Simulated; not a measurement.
# C2H8GaN at 12 levels of theory: results, times and hardware

C2H8GaN has 12 atoms, and is taken here as neutral and with spin multiplicity 1. A run at the CCSD(T)/def2-TZVPP level (253 basis functions) needed 1.9 min, on 8 threads of an Arm Neoverse V1.

Neighbour distances: Ga–N 2.06 Å, Ga–C 1.89 to 1.95 Å, N–H 1.01 to 1.27 Å, C–H 1.09 to 1.10 Å. The geometry comes from a search for a transition state. Single points, computed with an electronic-structure code. Hardware for each run: 8 threads of an Arm Neoverse V1.

| Method | Basis | Energy (hartree) | Correlation energy (hartree) | HOMO–LUMO gap (eV) | Wall time | Notes |
| --- | --- | --- | --- | --- | --- | --- |
| BLYP-D4 | def2-TZVPP (253 functions) | −2060.63747 | – | – | 1.4 s |  |
| PBE-D4 | def2-TZVPP (253 functions) | −2060.15568 | – | – | 1.4 s |  |
| B97M-V | def2-TZVPP (253 functions) | −2060.23809 | – | – | 5.5 s |  |
| r²SCAN-D4 | def2-TZVPP (253 functions) | −2060.52988 | – | – | 2.8 s |  |
| HF | STO-3G (41 functions) | −2033.96196 | – | – | 0.15 s |  |
| B3LYP-D4 | def2-TZVPP (253 functions) | −2060.69053 | – | – | 1.6 s |  |
| PBE0-D4 | def2-TZVPP (253 functions) | −2060.20646 | – | 4.66 | 1.9 s |  |
| ωB97M-V | def2-TZVPP (253 functions) | −2060.43196 | – | – | 6.0 s |  |
| PBE-QIDH | def2-TZVPP (253 functions) | −2059.84274 | – | – | 3.7 s | 12 frozen orbitals |
| MP2 | def2-QZVPP (500 functions) | −2059.21614 | −1.12506 | – | 15 s | 12 frozen orbitals |
| RPA@PBE | def2-TZVPP (253 functions) | −2059.33515 | −1.35026 | – | 4.2 s | 12 frozen orbitals |
| CCSD(T) | def2-TZVPP (253 functions) | −2058.94507 | −0.90025 | – | 1.9 min | 12 frozen orbitals |

On like hardware and at like settings, PBE-QIDH/def2-TZVPP took about 2.8 times as long as PBE-D4/def2-TZVPP, RPA@PBE/def2-TZVPP about 3.1 times and CCSD(T)/def2-TZVPP about 86 times. No ratio to PBE-D4/def2-TZVPP is drawn for MP2/def2-QZVPP, since the runs differ in settings.

The CCSD(T)/def2-TZVPP run was launched with `dft run in.yaml --threads 8 --pin off --events-out ev --progress --plain --max-ram 19148MiB`.

Times are wall-clock times, each measured once on a host shared with other jobs, which makes it rough. The times of the program are those of a development build of December 2026. Unless noted, its times include a search for a lower state from other starts. The results hold for the settings shown, and need not be converged.
